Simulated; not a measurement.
# Timings for B4P5: PBE, CCSD(T) and more

B4P5 has 9 atoms, and is taken here with a charge of −1 and with spin multiplicity 1. A run at the CCSD(T)/def2-SVPD level (200 basis functions) needed 78 s, on 4 threads of an Arm Neoverse V1, building on an earlier run. Every run below took under five minutes.

Neighbour distances: P–P 2.27 to 2.31 Å, B–P 1.77 to 2.13 Å, B–B 1.60 to 1.61 Å. Single points, computed with an electronic-structure code. Settings: no search from other starts; started from an earlier run. Hardware for each run: 4 threads of an Arm Neoverse V1.

| Method | Basis | Energy (hartree) | Correlation energy (hartree) | HOMO–LUMO gap (eV) | Wall time | Notes |
| --- | --- | --- | --- | --- | --- | --- |
| PBE-D4 | def2-TZVPD (363 functions) | −1805.41173 | – | 1.87 | 11 s | also forces |
| r²SCAN-D4 | def2-TZVPD (363 functions) | −1806.12124 | – | 2.10 | 18 s |  |
| HF | def2-TZVPD (363 functions) | −1802.44199 | – | 7.44 | 14 s |  |
| PBE0-D4 | def2-TZVPD (363 functions) | −1805.54515 | – | 3.35 | 28 s |  |
| RPA@PBE | def2-SVPD (200 functions) | −1803.24908 | −1.56473 | – | 7.0 s | 29 frozen orbitals |
| CCSD(T) | def2-SVPD (200 functions) | −1802.85892 | −1.09244 | – | 78 s | 29 frozen orbitals |

No ratio to PBE-D4/def2-TZVPD is drawn for the higher levels, since the runs differ in settings.

The CCSD(T)/def2-SVPD run was launched with `dft run in.yaml --threads 4 --pin off --events-out ev --progress --plain --max-ram 4787MiB`.

Times are wall-clock times, each measured once on a shared host, where other jobs can slow it. The program was a development build of December 2026, and later builds may differ in speed. The results hold for the settings shown, and need not be converged.
